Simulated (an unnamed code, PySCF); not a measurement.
# The cost of calculations on C4H3FN2S

C4H3FN2S (SMILES C=Cc1nc(F)ns1) has 11 atoms, and is taken here as neutral and with spin multiplicity 1. A run at the CCSD(T)/def2-SVP level (131 basis functions) took 19 s in the unnamed code, on 4 threads of an Arm Neoverse V2.

Neighbour distances include: N–S 1.67 Å, C–S 1.76 Å, C–F 1.32 Å, C–N 1.32 to 1.36 Å. Single points, run with the unnamed code. Each run used 4 threads of an Arm Neoverse V2.
- MP2 (def2-TZVPP, 301 functions; 12 frozen orbitals): 6.6 s; energy −760.63471 hartree, correlation energy −1.43555 hartree
- CCSD(T) (def2-SVP, 131 functions; 12 frozen orbitals): 19 s; energy −759.86115 hartree, correlation energy −1.23328 hartree

No ratio is drawn from the two times, since the runs differ in settings.

Another geometry was used too. Neighbour distances include: N–S 1.62 Å, C–S 1.76 Å, C–F 1.31 Å, C–N 1.30 to 1.33 Å. TDDFT calculation with polarisability and fields on a grid, computed with PySCF 2.14.0 (with in-house routines). Settings: def2-SVPD (194 functions); density fitting; PBE0 (6 singlets and 2 triplets). Result: lowest singlet excitation 4.44 eV, HOMO–LUMO gap 5.05 eV.

Another geometry was used too. Neighbour distances include: N–S 1.62 Å, C–S 1.75 Å, C–F 1.31 Å, C–N 1.30 to 1.33 Å. Single point, run with the unnamed code. Settings: def2-SVP (131 functions); no search from other starts. r²SCAN-D4 took 1.5 s on 4 threads of an Arm Neoverse V2. Result: energy −761.12698 hartree.

The CCSD(T)/def2-SVP run was launched with `dft run input.yaml --threads 4 --pin off --max-ram 7830MiB --events-out events.jsonl --progress --plain --runs-dir runs`.

Each time is the wall time of a single run on a host shared with other jobs, which makes it rough. The unnamed code was a development build of December 2026, and later builds may differ in speed. Unless noted, its times include a search for a lower state from other starts. Results belong to these settings; their convergence is not shown here.
